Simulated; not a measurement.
# What PBE and r²SCAN cost for MgWSn4

The system is a crystal of composition MgWSn4. A run at the r²SCAN level (6 atoms, 12×12×2 k mesh) took 20 s, on 1 thread of an Intel Xeon 6975P-C (Granite Rapids).

Cell: 6 atoms, space group P-6m2, edges of 3.285, 3.285 and 15.122 Å, angles of 90°, 90° and 120°, 23.55 Å³ per atom. Single points with forces and stress, run with an electronic-structure code. Settings: a 12×12×2 k mesh; no spin polarisation. Each one ran with 1 thread of an Intel Xeon 6975P-C (Granite Rapids).
- PBE (plane waves to 420 eV with PAW; also bands on a path, DOS, Bader charges, populations and fields on a grid): 75 s; no gap, pressure 0.0 GPa, largest force 0.000 eV/Å
- r²SCAN (plane waves to 500 eV with PAW): 20 s; no gap, pressure −2.0 GPa, largest force 0.225 eV/Å

No ratio is drawn from the two times, since the runs differ in settings.

The r²SCAN run was launched with `dft run input.yaml --threads 1 --pin off --max-ram 2560MiB --backend cpu --events-out ev --progress --plain --runs-dir out`.

Times are wall-clock times, each measured once on a host shared with other jobs, which makes it rough. The program was a development build of December 2026, and later builds may differ in speed. Results belong to these settings; their convergence is not shown here.
